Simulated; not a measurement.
C2H7Cl2GaO: results and run times by method

C2H7Cl2GaO has 13 atoms, and is taken here with a charge of −1 and with spin multiplicity 2. A run at the RPA@HSE06/cc-pVDZ level (140 basis functions) took 30 s, on 4 threads of an Arm Neoverse V2. Every run below took under a minute.

Neighbour distances include: Ga–Cl 2.16 to 2.19 Å, Ga–O 2.09 Å, Ga–C 1.95 Å, C–O 1.43 Å. Single point with forces, computed with an electronic-structure code. Settings: def2-mTZVP (163 functions); unrestricted. HSE06-D3(BJ)-ATM took 12 s on 4 threads of an Arm Neoverse V2. Result: energy −3000.30420 hartree.

Another geometry was used too. Neighbour distances include: Ga–Cl 2.15 to 2.36 Å, Ga–O 2.14 Å, Ga–C 1.90 Å, C–O 1.61 Å. No bond of normal length joins C2H6Cl2GaO and H, which come within 1.41 Å. The geometry need not be a minimum. Single point, run with an electronic-structure code. Settings: cc-pVDZ (140 functions); restricted open-shell. RPA@HSE06 (22 frozen orbitals) took 30 s on 4 threads of an Arm Neoverse V2. Result: energy −2998.07101 hartree, correlation energy −1.31154 hartree.

The RPA@HSE06/cc-pVDZ run was launched with:
    dft run in.yaml --threads 4 --pin off --events-out ev --progress --plain --max-ram 11315MiB

Times are wall-clock times, each measured once on a host shared with other jobs, which makes it rough. The program was a development build of December 2026, and later builds may differ in speed. Unless noted, its times include a search for a lower state from other starts. Results belong to these settings; their convergence is not shown here.
